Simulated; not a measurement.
# AuAg2: results and run times by method

AuAg2 has 3 atoms, and is taken here as neutral and with spin multiplicity 2. A run at the CCSD(T)/def2-TZVP level (120 basis functions) finished in 70 s, on 4 threads of an Arm Neoverse V1, building on an earlier run. Every run below took under five minutes.

Neighbour distances: Au–Ag 2.69 Å, Ag–Ag 2.60 Å. Single points, run with an electronic-structure code. Settings: def2-TZVP (120 functions); unrestricted; no search from other starts; core potential; started from an earlier run. Each one ran with 4 threads of an Arm Neoverse V1.

| Method | Energy (hartree) | Correlation energy (hartree) | Wall time | Notes |
| --- | --- | --- | --- | --- |
| LDA | −429.06168 | – | 1.1 s |  |
| BLYP-D4 | −429.69412 | – | 2.2 s |  |
| r²SCAN-D4 | −429.91803 | – | 5.5 s |  |
| r²SCAN0-D4 | −429.77240 | – | 7.5 s |  |
| r²SCANh-D4 | −429.85895 | – | 6.0 s |  |
| ωB97M-V | −429.52354 | – | 18 s |  |
| RPA@PBE | −428.77332 | −1.78894 | 4.7 s | no frozen orbitals |
| CCSD(T) | −428.38617 | −1.33201 | 70 s | no frozen orbitals |

No ratio to LDA is drawn for the higher levels, because of different settings or a start from an earlier run.

The CCSD(T) run was launched with `dft run in.yaml --threads 4 --pin off --events-out ev --progress --plain --max-ram 3916MiB`.

Times are wall-clock times, each measured once on a host shared with other jobs, which makes it rough. The program was a development build of December 2026, and later builds may differ in speed. The results hold for the settings shown, and need not be converged.
